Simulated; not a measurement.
# What r²SCAN and PBE0 cost for C5H6OS

C5H6OS (SMILES OC1=C(S)CC=C1) has 13 atoms, and is taken here as neutral and with spin multiplicity 3, which need not be its ground state. A run at the PBE0/def2-SVPD level (198 basis functions) took 20 s, on 2 threads of an Arm Neoverse V1. Every run below took under a minute.

Neighbour distances include: C–S 1.76 Å, C–O 1.34 Å, C–C 1.35 to 1.51 Å, S–H 1.36 Å. Single point, run with an electronic-structure code. Settings: def2-SVPD (198 functions); unrestricted. PBE0 took 20 s on 2 threads of an Arm Neoverse V1. Result: energy −666.67214 hartree.

Another geometry was used too. Neighbour distances include: C–S 1.77 Å, C–O 1.35 Å, C–C 1.34 to 1.49 Å, S–H 1.34 Å. Single point, run with an electronic-structure code. Settings: def2-SVP (132 functions); unrestricted; no search from other starts. r²SCAN-D4 took 9.3 s on 2 threads of an Arm Neoverse V1. Result: energy −666.91961 hartree.

The PBE0/def2-SVPD run was launched with `dft run input.yaml --threads 2 --pin off --max-ram 5220MiB --events-out events.jsonl --progress --plain --runs-dir runs`.

Each time is the wall time of a single run on a shared host, where other jobs can slow it. The program was a development build of December 2026, and later builds may differ in speed. Unless noted, its times include a search for a lower state from other starts. Results belong to these settings; their convergence is not shown here.
